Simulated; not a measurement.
# Timings for C2H4Si2: PBE, CCSD(T) and more

C2H4Si2 (SMILES C=[SiH]C#[SiH]) has 8 atoms, and is taken here as neutral and with spin multiplicity 1. A run at the CCSD(T)/def2-TZVPP level (202 basis functions) took 4.5 min, on 2 threads of an AMD EPYC 7571.

Neighbour distances: Si–C 1.65 to 1.78 Å, Si–H 1.48 to 1.49 Å, C–H 1.08 Å. Single points, computed with an electronic-structure code. Settings: def2-TZVPP (202 functions). Each one ran with 2 threads of an AMD EPYC 7571.
- PBE-D4: 8.5 s; energy −657.08399 hartree
- r²SCAN-D4: 12 s; energy −657.37516 hartree
- B3LYP-D4: 8.0 s; energy −657.53093 hartree
- PBE0-D4: 9.5 s; energy −657.12925 hartree, HOMO–LUMO gap 2.80 eV
- ωB97M-V: 30 s; energy −657.38366 hartree
- CCSD(T) (12 frozen orbitals): 4.5 min; energy −656.40602 hartree, correlation energy −0.63277 hartree

At the same numerical settings on the same kind of machine, r²SCAN-D4 took about 1.4 times as long as PBE-D4, ωB97M-V about 3.5 times and CCSD(T) about 31 times.

The CCSD(T) run was launched with `dft run in.yaml --threads 2 --pin off --events-out ev --progress --plain --max-ram 4352MiB`.

Times are wall-clock times, each measured once on a shared host, where other jobs can slow it. The times of the program are those of a development build of December 2026. Unless noted, its times include a search for a lower state from other starts. The results hold for the settings shown, and need not be converged.
